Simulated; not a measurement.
C2H6GeO2Si: results and run times by method

C2H6GeO2Si (SMILES O=C[SiH2][GeH2][CH]=O) has 12 atoms, and is taken here as neutral and with spin multiplicity 1. A run at the CCSD(T)/def2-SVP level (136 basis functions) finished in 12 s, on 2 threads of an Intel Xeon 6975P-C (Granite Rapids). Every run below took under a minute.

Neighbour distances include: Ge–Si 2.39 Å, Ge–C 2.03 Å, Si–C 1.95 Å, C–O 1.21 to 1.22 Å. Single points, run with an electronic-structure code. Hardware for each run: 2 threads of an Intel Xeon 6975P-C (Granite Rapids).

Method   Basis                       Energy (hartree)  Correlation energy (hartree)  Wall time  Notes
MP2      def2-TZVPP (298 functions)  −2594.45684       −1.15149                      8.7 s      18 frozen orbitals
CCSD(T)  def2-SVP (136 functions)    −2593.69189       −1.02676                      12 s       18 frozen orbitals

No cost ratio is given, since the runs differ in settings.

Another geometry was used too. Neighbour distances include: Ge–Si 2.35 Å, Ge–C 2.00 Å, Si–C 1.92 Å, C–O 1.21 Å. Single point, computed with an electronic-structure code. Settings: def2-SVP (136 functions); no search from other starts. r²SCAN-D4 took 1.6 s on 2 threads of an Intel Xeon 6975P-C (Granite Rapids). Result: energy −2596.02680 hartree, HOMO–LUMO gap 2.98 eV.

The CCSD(T)/def2-SVP run was launched with:
    dft run input.yaml --threads 2 --pin off --max-ram 5220MiB --events-out events.jsonl --progress --plain --runs-dir runs

Times are wall-clock times, each measured once on a host shared with other jobs, which makes it rough. The times of the program are those of a development build of December 2026. Unless noted, its times include a search for a lower state from other starts. The results hold for the settings shown, and need not be converged.
